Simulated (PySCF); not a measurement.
# Timings for C5H9NO: KT3, PBE0 and more

C5H9NO (SMILES C=CC(=O)N(C)C) has 16 atoms, and is taken here as neutral and with spin multiplicity 1. An NMR calculation at the PBE0/pcSseg-2 level (378 basis functions) needed 81 s in PySCF, on 1 thread of an Arm Neoverse V1.

Neighbour distances: C–O 1.22 Å, C–N 1.36 to 1.44 Å, C–C 1.33 to 1.49 Å, C–H 1.08 to 1.10 Å. NMR calculations, run with PySCF 2.14.0 (with in-house routines). Settings: pcSseg-2 (378 functions); density fitting. Hardware for each run: 1 thread of an Arm Neoverse V1.
- KT3: 1.8 min; mean C shielding 86.3 ppm, mean H shielding 27.40 ppm, HOMO–LUMO gap 3.84 eV
- B97-2: 67 s; mean C shielding 82.5 ppm, mean H shielding 27.37 ppm, HOMO–LUMO gap 5.61 eV
- PBE0 (also field gradients and fields on a grid): 81 s; mean C shielding 81.3 ppm, mean H shielding 27.23 ppm, HOMO–LUMO gap 5.89 eV
- ωB97X-D: 92 s; mean C shielding 80.4 ppm, mean H shielding 27.36 ppm, HOMO–LUMO gap 9.52 eV

On like hardware and at like settings, ωB97X-D took about 0.84 times as long as KT3. A ratio under one can come from fewer iterations or a quieter host. No ratio to KT3 is drawn for PBE0, since the runs differ in settings.

Each time is the wall time of a single run on a host shared with other jobs, which makes it rough. The results hold for the settings shown, and need not be converged.
